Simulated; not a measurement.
# How long does r²SCAN take for BaSr3Ti4O12?

The system is a crystal of composition BaSr3Ti4O12. A relaxation of cell and atoms at the r²SCAN level (20 atoms, 6×4×4 k mesh) needed 3.6 min, on 4 threads of an Intel Xeon Platinum 8259CL (Cascade Lake). Every run below took under five minutes.

Starting cell: 20 atoms, space group Cmmm, edges of 5.567, 6.818 and 6.818 Å, angles of 109.5°, 90° and 90°, 12.20 Å³ per atom. Relaxations of cell and atoms, computed with an electronic-structure code. Settings: a 6×4×4 k mesh; no spin polarisation.
- PBEsol (plane waves to 420 eV with PAW): 4.6 min on 4 threads of an Intel Xeon at 2.5 GHz (Skylake/Cascade Lake); relaxed volume 11.97 Å³/atom, gap 1.84 eV
- r²SCAN (plane waves to 500 eV with PAW; also fields on a grid): 3.6 min on 4 threads of an Intel Xeon Platinum 8259CL (Cascade Lake); relaxed volume 12.13 Å³/atom, gap 2.23 eV

No ratio is drawn from the two times, since the runs differ in hardware and settings.

The r²SCAN run was launched with `dft run input.yaml --threads 4 --pin off --max-ram 10240MiB --backend cpu --events-out ev --progress --plain --runs-dir out`.

Times are wall-clock times, each measured once on a host shared with other jobs, which makes it rough. The program was a development build of December 2026, and later builds may differ in speed. Gaps are read on the k mesh, which can miss the band edges. Results belong to these settings; their convergence is not shown here.
